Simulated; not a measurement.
# CaGa2: results and run times by method

The system is a crystal of composition CaGa2. A relaxation of cell and atoms at the r²SCAN level (3 atoms, 7×7×6 k mesh) finished in 11 s, on 2 threads of an Intel Xeon Platinum 8488C (Sapphire Rapids).

Starting cell: 3 atoms, space group P6/mmm, edges of 4.239, 4.239 and 4.416 Å, angles of 90°, 90° and 120°, 22.91 Å³ per atom. Relaxations of cell and atoms, run with an electronic-structure code. Settings: a 7×7×6 k mesh; no spin polarisation. Each one ran with 2 threads of an Intel Xeon Platinum 8488C (Sapphire Rapids).
- PBE (plane waves to 420 eV with PAW): 13 s; relaxed volume 22.48 Å³/atom, no gap
- revPBE (plane waves to 420 eV with PAW): 8.2 s; relaxed volume 24.04 Å³/atom, no gap
- r²SCAN (plane waves to 500 eV with PAW): 11 s; relaxed volume 22.93 Å³/atom, no gap

No ratio to PBE is drawn for r²SCAN, since the runs differ in settings.

The r²SCAN run was launched with `dft run input.yaml --threads 2 --pin off --max-ram 5632MiB --backend cpu --events-out ev --progress --plain --runs-dir out`.

Times are wall-clock times, each measured once on a host shared with other jobs, which makes it rough. The program was a development build of December 2026, and later builds may differ in speed. Results belong to these settings; their convergence is not shown here.
